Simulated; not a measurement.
The cost of calculations on Si2HO

Si2HO (SMILES O1[Si]=[SiH]1) has 4 atoms, and is taken here as neutral and with spin multiplicity 2. A run at the CCSD(T)/def2-TZVP level (111 basis functions) finished in 23 s, on 1 thread of an Intel Xeon Platinum 8259CL (Cascade Lake). Every run below took under a minute.

Neighbour distances: Si–Si 2.36 Å, Si–O 1.66 to 1.80 Å, Si–H 1.52 Å. Single points, computed with an electronic-structure code. Settings: unrestricted. Each one ran with 1 thread of an Intel Xeon Platinum 8259CL (Cascade Lake).

Method   Basis                       Energy (hartree)  Correlation energy (hartree)  Dipole (D)  Wall time  Notes
PBE0     def2-TZVPD (135 functions)  −654.49449        –                             1.34        8.7 s      also forces
CCSD(T)  def2-TZVP (111 functions)   −653.78853        −0.46637                      –           23 s       11 frozen orbitals

No cost ratio is given, since the runs differ in settings.

Another geometry was used too. Neighbour distances: Si–Si 2.28 Å, Si–O 1.63 to 1.82 Å, Si–H 1.48 Å. Single point, run with an electronic-structure code. Settings: def2-SVP (55 functions); unrestricted; no search from other starts. r²SCAN-D4 took 3.3 s on 1 thread of an Intel Xeon Platinum 8259CL (Cascade Lake). Result: energy −654.42558 hartree.

The CCSD(T)/def2-TZVP run was launched with:
    dft run input.yaml --threads 1 --pin off --max-ram 2610MiB --events-out events.jsonl --progress --plain --runs-dir runs

Each time is the wall time of a single run on a host shared with other jobs, which makes it rough. The program was a development build of December 2026, and later builds may differ in speed. Unless noted, its times include a search for a lower state from other starts. The results hold for the settings shown, and need not be converged.
